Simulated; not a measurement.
# C5H5F2 at 2 levels of theory: results, times and hardware

C5H5F2 (SMILES C#C[C+](C)C(F)F) has 12 atoms, and is taken here with a charge of +1 and with spin multiplicity 1. A run at the r²SCAN-D4/def2-SVP level (123 basis functions) took 1.6 s, on 2 threads of an Intel Xeon at 2.7 GHz. Every run below took under ten seconds.

Neighbour distances: C–F 1.34 Å, C–C 1.22 to 1.54 Å, C–H 1.06 to 1.11 Å. Single points, run with an electronic-structure code. Each run used 2 threads of an Intel Xeon at 2.7 GHz.
- r²SCAN-D4 (def2-SVP, 123 functions; no search from other starts): 1.6 s; energy −392.31730 hartree
- HF (STO-3G, 40 functions): 0.30 s; energy −385.64961 hartree

No ratio is drawn from the two times, since the runs differ in settings.

The r²SCAN-D4/def2-SVP run was launched with `dft run input.yaml --threads 2 --pin off --max-ram 4350MiB --events-out events.jsonl --progress --plain --runs-dir runs`.

Times are wall-clock times, each measured once on a shared host, where other jobs can slow it. The times of the program are those of a development build of December 2026. Unless noted, its times include a search for a lower state from other starts. Results belong to these settings; their convergence is not shown here.
